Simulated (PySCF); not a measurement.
# YCl4 at 2 levels of theory: results, times and hardware

YCl4 has 5 atoms, and is taken here with a charge of −1 and with spin multiplicity 1. A run at the TPSSh level (103 basis functions) needed 6.5 s in PySCF, on 2 threads of an Arm Neoverse V1, building on an earlier run.

Neighbour distances: Y–Cl 2.51 Å. Single points with forces, run with PySCF 2.14.0. Settings: Y def2-SVP with ECP28, Cl def2-SVP (103 functions); density fitting; started from an earlier run. Hardware for each run: 2 threads of an Arm Neoverse V1.

| Method | Energy (hartree) | HOMO–LUMO gap (eV) | Wall time |
| --- | --- | --- | --- |
| r²SCAN | −1878.92603 | 6.68 | 7.4 s |
| TPSSh | −1879.07169 | 7.08 | 6.5 s |

No ratio is drawn from the two times, because of a start from an earlier run.

The TPSSh run was launched with `OMP_NUM_THREADS=2 python run.py`.

Times are wall-clock times, each measured once on a shared host, where other jobs can slow it. Results belong to these settings; their convergence is not shown here.
